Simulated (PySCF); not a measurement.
# The cost of calculations on C4H13NOSi

C4H13NOSi (SMILES CCO[SiH2]N(C)C) has 20 atoms, and is taken here as neutral and with spin multiplicity 1. An NMR calculation at the PBE0/pcSseg-1 level (191 basis functions) took 22 s in PySCF, on 1 thread of an AMD EPYC 7R13 (Zen 3). Every run below took under a minute.

Neighbour distances include: Si–O 1.62 Å, Si–N 1.71 Å, C–O 1.40 Å, C–N 1.44 Å. NMR calculations, run with PySCF 2.14.0 (with in-house routines). Settings: density fitting. Each run used 1 thread of an AMD EPYC 7R13 (Zen 3).

| Method | Basis | Mean C shielding (ppm) | Mean H shielding (ppm) | HOMO–LUMO gap (eV) | Wall time | Notes |
| --- | --- | --- | --- | --- | --- | --- |
| KT2 | pcSseg-1 (191 functions) | 145.5 | 28.66 | 4.79 | 41 s | also field gradients and a triplet excitation |
| LC-ωPBE | 6-311G** (212 functions) | 157.2 | 29.29 | 11.85 | 51 s | also field gradients |
| PBE0 | pcSseg-1 (191 functions) | 147.8 | 28.86 | 7.09 | 22 s |  |

No ratio to KT2/pcSseg-1 is drawn for LC-ωPBE/6-311G** or PBE0/pcSseg-1, since the runs differ in settings.

Each time is the wall time of a single run on a host shared with other jobs, which makes it rough. Results belong to these settings; their convergence is not shown here.
